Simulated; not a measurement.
# How long does r²SCAN take for MgLaAg2?

The system is a crystal of composition MgLaAg2. A relaxation of cell and atoms at the r²SCAN level (4 atoms, 12×12×12 k mesh) took 41 s, on 1 thread of an Intel Xeon 6975P-C (Granite Rapids). Every run below took under five minutes.

Starting cell: 4 atoms, space group Fm-3m, edges of 5.109 Å, angles of 60°, 23.57 Å³ per atom. Relaxations of cell and atoms, computed with an electronic-structure code. Settings: a 12×12×12 k mesh; no spin polarisation.

| Method | Basis | Relaxed volume (Å³/atom) | Gap (eV) | Wall time | Hardware |
| --- | --- | --- | --- | --- | --- |
| PBE | PAW, 420 eV | 24.03 | none | 65 s | 1 thread, Arm Neoverse V1 |
| r²SCAN | PAW, 500 eV | 23.68 | none | 41 s | 1 thread, Intel Xeon 6975P-C (Granite Rapids) |

No ratio is drawn from the two times, since the runs differ in hardware and settings.

The r²SCAN run was launched with `dft run input.yaml --threads 1 --pin off --max-ram 2560MiB --backend cpu --events-out ev --progress --plain --runs-dir out`.

Each time is the wall time of a single run on a shared host, where other jobs can slow it. The program was a development build of December 2026, and later builds may differ in speed. Results belong to these settings; their convergence is not shown here.
